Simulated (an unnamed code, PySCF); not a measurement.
# C5H5FP2: results and run times by method

C5H5FP2 (SMILES Cc1cpc(F)cp1) has 13 atoms, and is taken here as neutral and with spin multiplicity 1. A run at the CCSD(T)/def2-SVP level (145 basis functions) finished in 30 s in the unnamed code, on 4 threads of an Arm Neoverse V1.

Neighbour distances: C–P 1.74 to 1.76 Å, C–F 1.35 Å, C–C 1.38 to 1.52 Å, C–H 1.10 Å. Single points, run with the unnamed code. Each run used 4 threads of an Arm Neoverse V1.
- MP2 (def2-TZVPP, 340 functions; 16 frozen orbitals): 13 s; energy −974.59322 hartree, correlation energy −1.34192 hartree
- CCSD(T) (def2-SVP, 145 functions; 16 frozen orbitals): 30 s; energy −973.85048 hartree, correlation energy −1.17335 hartree

No ratio is drawn from the two times, since the runs differ in settings.

Another geometry was used too. Neighbour distances: C–P 1.73 to 1.75 Å, C–F 1.36 Å, C–C 1.37 to 1.51 Å, C–H 1.09 Å. NMR calculation with field gradients and a triplet excitation, run with PySCF 2.14.0 (with in-house routines). Settings: pcSseg-1 (175 functions); density fitting; PBE0. Result: mean C shielding 39.8 ppm, mean H shielding 26.17 ppm, HOMO–LUMO gap 4.52 eV.

Neighbour distances: C–P 1.73 to 1.75 Å, C–F 1.36 Å, C–C 1.37 to 1.51 Å, C–H 1.09 Å. Single point, computed with the unnamed code. Settings: def2-SVP (145 functions); no search from other starts. r²SCAN-D4 took 2.2 s on 4 threads of an Arm Neoverse V1. Result: energy −975.42405 hartree.

The CCSD(T)/def2-SVP run was launched with `dft run input.yaml --threads 4 --pin off --max-ram 7830MiB --events-out events.jsonl --progress --plain --runs-dir runs`.

Each time is the wall time of a single run on a host shared with other jobs, which makes it rough. The unnamed code was a development build of December 2026, and later builds may differ in speed. Unless noted, its times include a search for a lower state from other starts. Results belong to these settings; their convergence is not shown here.
